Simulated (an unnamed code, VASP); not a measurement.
V at 2 levels of theory: results, times and hardware

The system is a crystal of composition V. A relaxation of cell and atoms at the r²SCAN level (2 atoms, 8×8×8 k mesh) took 74 min in VASP, with 1 MPI rank on a virtual AMD Turin.

Starting cell: 2 atoms, space group Fmmm, edges of 4.966, 4.682 and 2.588 Å, angles of 80.6°, 68.5° and 30.9°, 13.65 Å³ per atom. Relaxation of cell and atoms, computed with VASP 6.6.1. Settings: plane waves to 550 eV with PAW (V_sv); an 8×8×8 k mesh; no spin polarisation. r²SCAN took 74 min with 1 MPI rank on a virtual AMD Turin. Result: relaxed volume 13.70 Å³/atom, no gap.

The time of r²SCAN includes a first relaxation with PBE, which took 12 min. A busy host probably lengthened the run of r²SCAN.

Starting cell: 2 atoms, space group Fmmm, edges of 2.635, 2.635 and 4.132 Å, angles of 90°, 90° and 69.2°, 13.41 Å³ per atom. Relaxation of cell and atoms, run with the unnamed code. Settings: plane waves to 420 eV with PAW; a 14×14×8 k mesh; no spin polarisation; PBE. Result: relaxed volume 13.45 Å³/atom, no gap.

Each step of the r²SCAN run was launched with:
    mpirun -np 1 vasp_std > vasp.out

Times are wall-clock times, each measured once on a host shared with other jobs, which makes it rough. The results hold for the settings shown, and need not be converged.
